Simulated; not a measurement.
What r²SCAN and CCSD(T) cost for C3H6GeO

C3H6GeO (SMILES O=CC=[CH][GeH3]) has 11 atoms, and is taken here as neutral and with spin multiplicity 1. A run at the CCSD(T)/def2-SVP level (118 basis functions) finished in 18 s, on 2 threads of an Intel Xeon Platinum 8259CL (Cascade Lake). Every run below took under a minute.

Neighbour distances include: Ge–C 1.94 Å, C–O 1.20 Å, C–C 1.34 to 1.48 Å, Ge–H 1.54 Å. Single points, run with an electronic-structure code. Each run used 2 threads of an Intel Xeon Platinum 8259CL (Cascade Lake).

Method   Basis                       Energy (hartree)  Correlation energy (hartree)  Wall time  Notes
MP2      def2-TZVPP (256 functions)  −2268.32946       −0.96525                      9.9 s      13 frozen orbitals
CCSD(T)  def2-SVP (118 functions)    −2267.75045       −0.87235                      18 s       13 frozen orbitals

No ratio is drawn from the two times, since the runs differ in settings.

Another geometry was used too. Neighbour distances include: Ge–C 1.96 Å, C–O 1.21 Å, C–C 1.34 to 1.45 Å, Ge–H 1.49 to 1.51 Å. Single point, computed with an electronic-structure code. Settings: def2-SVP (118 functions); no search from other starts. r²SCAN-D4 took 2.8 s on 2 threads of an Intel Xeon Platinum 8259CL (Cascade Lake). Result: energy −2269.58657 hartree, HOMO–LUMO gap 3.34 eV.

The CCSD(T)/def2-SVP run was launched with:
    dft run input.yaml --threads 2 --pin off --max-ram 5220MiB --events-out events.jsonl --progress --plain --runs-dir runs

Each time is the wall time of a single run on a shared host, where other jobs can slow it. The times of the program are those of a development build of December 2026. Unless noted, its times include a search for a lower state from other starts. The results hold for the settings shown, and need not be converged.
